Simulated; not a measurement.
# How long does CCSD(T) take for CH6GeOSi?

CH6GeOSi (SMILES [GeH3][SiH]1CO1) has 10 atoms, and is taken here as neutral and with spin multiplicity 1. A run at the CCSD(T)/def2-TZVPP level (236 basis functions) finished in 73 s, on 4 threads of an Intel Xeon at 2.6 GHz.

Neighbour distances include: Ge–Si 2.37 Å, Si–O 1.67 Å, Si–C 1.81 Å, C–O 1.46 Å. Single points, run with an electronic-structure code. Hardware for each run: 4 threads of an Intel Xeon at 2.6 GHz.

| Method | Basis | Energy (hartree) | Correlation energy (hartree) | HOMO–LUMO gap (eV) | Dipole (D) | Wall time | Notes |
| --- | --- | --- | --- | --- | --- | --- | --- |
| PBE-D4 | def2-TZVPP (236 functions) | −2482.87391 | – | 4.67 | 1.56 | 1.9 s | also forces |
| r²SCAN-D4 | def2-TZVPP (236 functions) | −2483.37471 | – | 5.10 | 1.64 | 3.3 s | also forces |
| PBE0-D4 | def2-TZVPP (236 functions) | −2482.96020 | – | 6.68 | – | 2.4 s |  |
| ωB97M-V | def2-TZVPP (236 functions) | −2483.27770 | – | 10.67 | 1.85 | 8.0 s | also forces |
| ωB97X-V | def2-TZVPP (236 functions) | −2483.19564 | – | 11.02 | – | 5.5 s |  |
| B2PLYP | def2-TZVPP (236 functions) | −2482.88930 | – | – | – | 4.0 s | 16 frozen orbitals |
| MP2 | def2-QZVPP (453 functions) | −2481.69853 | −1.09002 | – | – | 16 s | 16 frozen orbitals |
| CCSD(T) | def2-TZVPP (236 functions) | −2481.40580 | −0.85427 | – | – | 73 s | 16 frozen orbitals |

With matching settings and hardware, r²SCAN-D4/def2-TZVPP took about 1.8 times as long as PBE-D4/def2-TZVPP, and ωB97M-V/def2-TZVPP about 4.3 times. No ratio to PBE-D4/def2-TZVPP is drawn for the other higher levels, since the runs differ in settings.

The CCSD(T)/def2-TZVPP run was launched with `dft run in.yaml --threads 4 --pin off --events-out ev --progress --plain --max-ram 10444MiB`.

Times are wall-clock times, each measured once on a shared host, where other jobs can slow it. The times of the program are those of a development build of December 2026. Unless noted, its times include a search for a lower state from other starts. The results hold for the settings shown, and need not be converged.
